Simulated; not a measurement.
# How long does r²SCAN take for CH5AlOTe?

CH5AlOTe (SMILES [CH3][AlH-]1[OH+][Te]1) has 9 atoms, and is taken here as neutral and with spin multiplicity 1. A run at the r²SCAN-D4/def2-SVP level (97 basis functions) took 1.3 s, on 2 threads of an Intel Xeon 6975P-C (Granite Rapids). Every run below took under ten seconds.

Neighbour distances include: Al–Te 2.64 Å, Te–O 2.30 Å, Al–O 1.73 Å, Al–C 1.99 Å. Single points, run with an electronic-structure code. Each one ran with 2 threads of an Intel Xeon 6975P-C (Granite Rapids).

| Method | Basis | Energy (hartree) | HOMO–LUMO gap (eV) | Wall time | Notes |
| --- | --- | --- | --- | --- | --- |
| r²SCAN-D4 | def2-SVP (97 functions) | −626.65308 | 1.04 | 1.3 s | no search from other starts; core potential |
| HF | STO-3G (51 functions) | −6900.33424 | – | 0.36 s |  |

No cost ratio is given, since the runs differ in settings.

The r²SCAN-D4/def2-SVP run was launched with `dft run input.yaml --threads 2 --pin off --max-ram 4350MiB --events-out events.jsonl --progress --plain --runs-dir runs`.

Times are wall-clock times, each measured once on a host shared with other jobs, which makes it rough. The program was a development build of December 2026, and later builds may differ in speed. Unless noted, its times include a search for a lower state from other starts. Results belong to these settings; their convergence is not shown here.
